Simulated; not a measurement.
# The cost of calculations on LuBr2

The system is a crystal of composition LuBr2. A run at the r²SCAN level (6 atoms, 12×12×2 k mesh) took 52 s, on 1 thread of an Intel Xeon Platinum 8259CL (Cascade Lake).

Cell: 6 atoms, space group P6_3/mmc, edges of 3.781, 3.781 and 15.357 Å, angles of 90°, 90° and 120°, 31.69 Å³ per atom. Single points with forces and stress, computed with an electronic-structure code. Settings: a 12×12×2 k mesh; no spin polarisation. Each run used 1 thread of an Intel Xeon Platinum 8259CL (Cascade Lake).

| Method | Basis | Gap (eV) | Pressure (GPa) | Largest force (eV/Å) | Wall time | Notes |
| --- | --- | --- | --- | --- | --- | --- |
| PBE | PAW, 420 eV | none | 0.0 | 0.000 | 2.2 min | also bands on a path, DOS, Bader charges, populations and fields on a grid |
| r²SCAN | PAW, 500 eV | none | −0.9 | 0.116 | 52 s |  |

No cost ratio is given, since the runs differ in settings.

The r²SCAN run was launched with `dft run input.yaml --threads 1 --pin off --max-ram 2560MiB --backend cpu --events-out ev --progress --plain --runs-dir out`.

Times are wall-clock times, each measured once on a shared host, where other jobs can slow it. The program was a development build of December 2026, and later builds may differ in speed. Results belong to these settings; their convergence is not shown here.
